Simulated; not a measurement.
What HF and r²SCAN cost for CGaMgN

CGaMgN has 4 atoms, and is taken here as neutral and with spin multiplicity 1. A run at the r²SCAN-D4/def2-SVP level (78 basis functions) needed 2.7 s, on 1 thread of an Arm Neoverse V1. Every run below took under ten seconds.

Neighbour distances: Ga–N 1.91 Å, Mg–C 2.21 Å, C–N 1.22 Å. Single points, computed with an electronic-structure code. Hardware for each run: 1 thread of an Arm Neoverse V1.

Method     Basis                    Energy (hartree)  Wall time  Notes
r²SCAN-D4  def2-SVP (78 functions)  −2217.26712       2.7 s      no search from other starts
HF         STO-3G (37 functions)    −2188.97233       0.97 s

No cost ratio is given, since the runs differ in settings.

The r²SCAN-D4/def2-SVP run was launched with:
    dft run input.yaml --threads 1 --pin off --max-ram 2610MiB --events-out events.jsonl --progress --plain --runs-dir runs

Times are wall-clock times, each measured once on a host shared with other jobs, which makes it rough. The times of the program are those of a development build of December 2026. Unless noted, its times include a search for a lower state from other starts. Results belong to these settings; their convergence is not shown here.
